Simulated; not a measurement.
The cost of calculations on CaTaO6

The system is a crystal of composition CaTaO6. A run at the r²SCAN level (8 atoms, 8×8×6 k mesh) finished in 6.4 min, on 1 thread of an Intel Xeon at 2.7 GHz.

Starting cell: 8 atoms, space group Cm, edges of 6.404, 6.404 and 5.754 Å, angles of 111.7°, 111.7° and 39°, 17.08 Å³ per atom. Relaxation of cell and atoms, computed with an electronic-structure code. Further output: populations. Settings: plane waves to 420 eV with PAW; an 8×8×6 k mesh; spin-polarised. PBE took 26 min on 1 thread of an Intel Xeon at 2.7 GHz. Result: relaxed volume 17.25 Å³/atom, gap 1.00 eV, net moment 1.00 μB.

Another cell: 8 atoms, space group Cm, edges of 6.504, 6.504 and 5.772 Å, angles of 113.2°, 113.2° and 38.5°, 17.25 Å³ per atom. Single point with forces, stress and populations, computed with an electronic-structure code. Settings: plane waves to 500 eV with PAW; an 8×8×6 k mesh; spin-polarised. r²SCAN took 6.4 min on 1 thread of an Intel Xeon at 2.7 GHz. Result: gap 1.41 eV, pressure −3.0 GPa, largest force 0.574 eV/Å, net moment 1.00 μB.

The forces show that the atoms are well away from equilibrium.

The r²SCAN run was launched with:
    dft run input.yaml --threads 1 --pin off --max-ram 2560MiB --backend cpu --events-out ev --progress --plain --runs-dir out

Times are wall-clock times, each measured once on a shared host, where other jobs can slow it. The times of the program are those of a development build of December 2026. With spin, its times can include a search for a lower state. Gaps are read on the k mesh, which can miss the band edges. Some runs may not have reached the lowest state. The results hold for the settings shown, and need not be converged.
